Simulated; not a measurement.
# The cost of calculations on C2H5AlCl2

C2H5AlCl2 (SMILES C[CH2][Al]([Cl])[Cl]) has 10 atoms, and is taken here as neutral and with spin multiplicity 1. A run at the CCSD(T)/def2-TZVPP level (258 basis functions) took 91 s, on 4 threads of an Intel Xeon Platinum 8259CL (Cascade Lake). Every run below took under five minutes.

Neighbour distances: Al–Cl 2.09 Å, Al–C 1.94 Å, C–C 1.53 Å, C–H 1.09 to 1.10 Å. Single points, computed with an electronic-structure code. Each one ran with 4 threads of an Intel Xeon Platinum 8259CL (Cascade Lake).

| Method | Basis | Energy (hartree) | Correlation energy (hartree) | HOMO–LUMO gap (eV) | Dipole (D) | Wall time | Notes |
| --- | --- | --- | --- | --- | --- | --- | --- |
| LDA | def2-TZVPP (258 functions) | −1237.48491 | – | 5.24 | – | 1.6 s |  |
| BLYP-D4 | def2-TZVPP (258 functions) | −1242.23449 | – | 5.40 | – | 2.7 s |  |
| B97M-V | def2-TZVPP (258 functions) | −1241.97914 | – | 5.94 | – | 8.5 s |  |
| r²SCAN-D4 | def2-TZVPP (258 functions) | −1242.13736 | – | 5.97 | 2.11 | 5.5 s | also forces |
| CAM-B3LYP-D4 | def2-TZVPP (258 functions) | −1242.26415 | – | 9.76 | – | 5.5 s |  |
| HSE06-D4 | def2-TZVPP (258 functions) | −1241.73548 | – | 6.67 | – | 5.5 s |  |
| PBE0-D4 | def2-TZVPP (258 functions) | −1241.76235 | – | 7.44 | – | 3.8 s |  |
| PBE-QIDH | def2-TZVPP (258 functions) | −1241.49321 | – | – | – | 6.0 s | 17 frozen orbitals |
| MP2 | def2-QZVPP (474 functions) | −1240.69203 | −0.86760 | – | – | 26 s | 17 frozen orbitals |
| RPA@PBE | def2-TZVPP (258 functions) | −1241.07657 | −1.34133 | – | – | 6.0 s | 17 frozen orbitals |
| CCSD(T) | def2-TZVPP (258 functions) | −1240.68226 | −0.89390 | – | – | 91 s | 17 frozen orbitals |

With matching settings and hardware, PBE-QIDH/def2-TZVPP took about 3.8 times as long as LDA/def2-TZVPP, RPA@PBE/def2-TZVPP about 3.8 times and CCSD(T)/def2-TZVPP about 57 times. No ratio to LDA/def2-TZVPP is drawn for r²SCAN-D4/def2-TZVPP or MP2/def2-QZVPP, since the runs differ in settings.

The CCSD(T)/def2-TZVPP run was launched with `dft run in.yaml --threads 4 --pin off --events-out ev --progress --plain --max-ram 10444MiB`.

Times are wall-clock times, each measured once on a host shared with other jobs, which makes it rough. The program was a development build of December 2026, and later builds may differ in speed. Unless noted, its times include a search for a lower state from other starts. The results hold for the settings shown, and need not be converged.
